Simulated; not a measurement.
# The cost of calculations on Mg2Al

Mg2Al has 3 atoms, and is taken here with a charge of −1 and with spin multiplicity 1. A run at the PBE0-D4/def2-TZVPD level (113 basis functions) needed 2.2 s, on 4 threads of an AMD EPYC 7B13 (Zen 3).

Neighbour distances: Mg–Al 2.73 Å, Mg–Mg 3.09 Å. Single points, run with an electronic-structure code. Settings: def2-TZVPD (113 functions). Each one ran with 4 threads of an AMD EPYC 7B13 (Zen 3).
- PBE-D4 (no search from other starts; started from an earlier run): 0.80 s; energy −642.20637 hartree, HOMO–LUMO gap 0.02 eV
- r²SCAN-D4 (no search from other starts; started from an earlier run): 1.7 s; energy −642.48994 hartree, HOMO–LUMO gap 0.11 eV
- PBE0-D4: 2.2 s; energy −642.25474 hartree, HOMO–LUMO gap 1.05 eV

No ratio to PBE-D4 is drawn for r²SCAN-D4 or PBE0-D4, because of different settings or a start from an earlier run. The highest filled level lies above zero in at least one run, where the extra charge is then held only by the finite basis.

The PBE0-D4 run was launched with `dft run in.yaml --threads 4 --pin off --events-out ev --progress --plain --max-ram 3916MiB`.

Each time is the wall time of a single run on a shared host, where other jobs can slow it. The program was a development build of December 2026, and later builds may differ in speed. Unless noted, its times include a search for a lower state from other starts. The results hold for the settings shown, and need not be converged.
